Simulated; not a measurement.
# AlSi3H6F at 2 levels of theory: results, times and hardware

AlSi3H6F has 11 atoms, and is taken here as neutral and with spin multiplicity 1. A run at the r²SCAN-D4/def2-SVP level (116 basis functions) took 1.4 s, on 2 threads of an Intel Xeon 6975P-C (Granite Rapids). Every run below took under ten seconds.

Neighbour distances include: Si–Si 2.38 Å, Al–Si 2.46 to 2.53 Å, Al–F 1.67 Å, Si–H 1.47 to 1.49 Å. Single points, run with an electronic-structure code. Hardware for each run: 2 threads of an Intel Xeon 6975P-C (Granite Rapids).

| Method | Basis | Energy (hartree) | HOMO–LUMO gap (eV) | Wall time | Notes |
| --- | --- | --- | --- | --- | --- |
| r²SCAN-D4 | def2-SVP (116 functions) | −1213.77161 | 1.16 | 1.4 s | no search from other starts |
| HF | STO-3G (47 functions) | −1197.32720 | – | 0.18 s |  |

No cost ratio is given, since the runs differ in settings.

The r²SCAN-D4/def2-SVP run was launched with `dft run input.yaml --threads 2 --pin off --max-ram 4350MiB --events-out events.jsonl --progress --plain --runs-dir runs`.

Each time is the wall time of a single run on a host shared with other jobs, which makes it rough. The program was a development build of December 2026, and later builds may differ in speed. Unless noted, its times include a search for a lower state from other starts. The results hold for the settings shown, and need not be converged.
